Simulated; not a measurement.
# The cost of calculations on GaGeNH4O

GaGeNH4O has 8 atoms, and is taken here as neutral and with spin multiplicity 1. A run at the r²SCAN-D4/def2-SVP level (112 basis functions) finished in 3.0 s, on 2 threads of an Intel Xeon Platinum 8259CL (Cascade Lake). Every run below took under ten seconds.

Neighbour distances: Ge–N 1.79 Å, Ga–N 1.99 Å, O–H 0.96 Å, N–H 1.01 Å. No bond of normal length joins GaGeNH, H2O and H, which come within 1.95 Å. Single points, run with an electronic-structure code. Each run used 2 threads of an Intel Xeon Platinum 8259CL (Cascade Lake).
- r²SCAN-D4 (def2-SVP, 112 functions; no search from other starts): 3.0 s; energy −4133.55502 hartree, HOMO–LUMO gap 3.96 eV
- HF (STO-3G, 50 functions): 2.7 s; energy −4082.41117 hartree

No ratio is drawn from the two times, since the runs differ in settings.

The r²SCAN-D4/def2-SVP run was launched with `dft run input.yaml --threads 2 --pin off --max-ram 4350MiB --events-out events.jsonl --progress --plain --runs-dir runs`.

Each time is the wall time of a single run on a host shared with other jobs, which makes it rough. The times of the program are those of a development build of December 2026. Unless noted, its times include a search for a lower state from other starts. Results belong to these settings; their convergence is not shown here.
